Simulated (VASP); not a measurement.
Sb2AsSe2 at 2 levels of theory: results, times and hardware

The system is a crystal of composition Sb2AsSe2. A run at the PBE0 level (10 atoms, 3×2×1 k mesh) needed 6.7 min in VASP, with 1 MPI rank on an AMD EPYC (Zen 5). Every run below took under ten minutes.

Cell: 10 atoms, space group C2/m, edges of 4.071, 5.889 and 11.792 Å, angles of 93.6°, 80.1° and 110.2°, 26.13 Å³ per atom. Single points with forces and stress, computed with VASP 6.6.1. Settings: no spin polarisation.

Method  Basis                     k mesh  Gap (eV)  Pressure (GPa)  Largest force (eV/Å)  Wall time  Hardware                                               Notes
PBE     PAW (As, Sb, Se), 520 eV  5×5×5   0.39      3.3             1.441                 7.6 min    1 MPI rank, Intel Xeon Platinum 8259CL (Cascade Lake)
PBE0    PAW (As, Sb, Se), 400 eV  3×2×1   1.83      0.3             1.136                 6.7 min    1 MPI rank, AMD EPYC (Zen 5)                           PRECFOCK = Fast; symmetry off

No cost ratio is given, since the runs differ in hardware and settings. The forces show that the atoms are well away from equilibrium. The time of PBE0 includes a first step with PBE, which took 26 s.

Each step of the PBE0 run was launched with:
    mpirun -np 1 vasp_std > vasp.out

Times are wall-clock times, each measured once on a host shared with other jobs, which makes it rough. Gaps are read on the k mesh, which can miss the band edges. The results hold for the settings shown, and need not be converged.
